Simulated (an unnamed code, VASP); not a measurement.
# The cost of calculations on Si36C35

The system is a supercell of composition Si36C35. A run at the HSE06 level (71 atoms, 2×2×2 k mesh) needed 3.3 min in the unnamed code, on 8 threads of an Intel Xeon Platinum 8175M (Skylake).

Cell: 71 atoms, edges of 9.219, 9.219 and 10.053 Å, angles of 90°, 90° and 120°, 10.42 Å³ per atom. Single point with forces, run with the unnamed code. Settings: plane waves to 420 eV with PAW; a 2×2×2 k mesh; no spin polarisation. HSE06 took 3.3 min on 8 threads of an Intel Xeon Platinum 8175M (Skylake). Result: no gap, largest force 0.276 eV/Å.

The cell is the same as above. Single point with forces and stress, run with VASP 6.6.1. Settings: plane waves to 520 eV with PAW (C, Si); a 2×2×2 k mesh; no spin polarisation; PBE. Result: no gap, pressure 4.2 GPa, largest force 0.010 eV/Å.

The HSE06 run was launched with `dft run input.yaml --threads 8 --pin off --max-ram 32768MiB --backend cpu --events-out ev --progress --plain --runs-dir out`.

Each time is the wall time of a single run on a host shared with other jobs, which makes it rough. The unnamed code was a development build of December 2026, and later builds may differ in speed. The results hold for the settings shown, and need not be converged.
